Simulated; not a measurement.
What r²SCAN and CCSD(T) cost for CH5AlSb

CH5AlSb (SMILES [CH3][Sb][AlH2]) has 8 atoms, and is taken here as neutral and with spin multiplicity 2. A run at the CCSD(T)/def2-SVP level (83 basis functions) needed 8.7 s, on 2 threads of an Arm Neoverse V2.

Neighbour distances: Al–Sb 2.64 Å, C–Sb 2.19 Å, Al–H 1.59 to 1.60 Å, C–H 1.10 Å. Single points, run with an electronic-structure code. Settings: unrestricted; core potential. Each run used 2 threads of an Arm Neoverse V2.

Method   Basis                       Energy (hartree)  Correlation energy (hartree)  Dipole (D)  Wall time  Notes
PBE0     def2-TZVPD (181 functions)  −523.63366        –                             0.86        7.5 s      also forces
MP2      def2-TZVPP (193 functions)  −522.56180        −0.58961                      –           5.1 s      10 frozen orbitals
CCSD(T)  def2-SVP (83 functions)     −522.20042        −0.36632                      –           8.7 s      10 frozen orbitals

No ratio to PBE0/def2-TZVPD is drawn for MP2/def2-TZVPP or CCSD(T)/def2-SVP, since the runs differ in settings.

Another geometry was used too. Neighbour distances: Al–Sb 2.62 Å, C–Sb 2.19 Å, Al–H 1.56 to 1.57 Å, C–H 1.08 to 1.09 Å. Single point, run with an electronic-structure code. Settings: def2-SVP (83 functions); unrestricted; no search from other starts; core potential. r²SCAN-D4 took 2.1 s on 2 threads of an Arm Neoverse V2. Result: energy −523.68918 hartree.

The CCSD(T)/def2-SVP run was launched with:
    dft run input.yaml --threads 2 --pin off --max-ram 4350MiB --events-out events.jsonl --progress --plain --runs-dir runs

Each time is the wall time of a single run on a shared host, where other jobs can slow it. The times of the program are those of a development build of December 2026. Unless noted, its times include a search for a lower state from other starts. Results belong to these settings; their convergence is not shown here.
